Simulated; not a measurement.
# CHFSiSn: results and run times by method

CHFSiSn (SMILES F[Si]1=[Sn]=[CH]1) has 5 atoms, and is taken here as neutral and with spin multiplicity 1. A run at the CCSD(T)/def2-TZVP level (155 basis functions) needed 85 s, on 1 thread of an Arm Neoverse V1.

Neighbour distances include: Sn–Si 2.54 Å, Sn–C 2.19 Å, Si–F 1.63 Å, Si–C 1.73 Å. Single points, computed with an electronic-structure code. Settings: core potential. Each run used 1 thread of an Arm Neoverse V1.
- PBE0 (def2-TZVPD, 185 functions; also forces): 11 s; energy −642.15632 hartree, HOMO–LUMO gap 4.29 eV, dipole 2.69 D
- CCSD(T) (def2-TZVP, 155 functions; 11 frozen orbitals): 85 s; energy −641.08553 hartree, correlation energy −0.85693 hartree

No ratio is drawn from the two times, since the runs differ in settings.

Another geometry was used too. Neighbour distances include: Sn–Si 2.51 Å, Sn–C 2.10 Å, Si–F 1.63 Å, Si–C 1.82 Å. Single point, run with an electronic-structure code. Settings: def2-SVP (77 functions); no search from other starts; core potential. r²SCAN-D4 took 2.3 s on 1 thread of an Arm Neoverse V1. Result: energy −642.11081 hartree.

The CCSD(T)/def2-TZVP run was launched with `dft run input.yaml --threads 1 --pin off --max-ram 2610MiB --events-out events.jsonl --progress --plain --runs-dir runs`.

Each time is the wall time of a single run on a host shared with other jobs, which makes it rough. The program was a development build of December 2026, and later builds may differ in speed. Unless noted, its times include a search for a lower state from other starts. The results hold for the settings shown, and need not be converged.
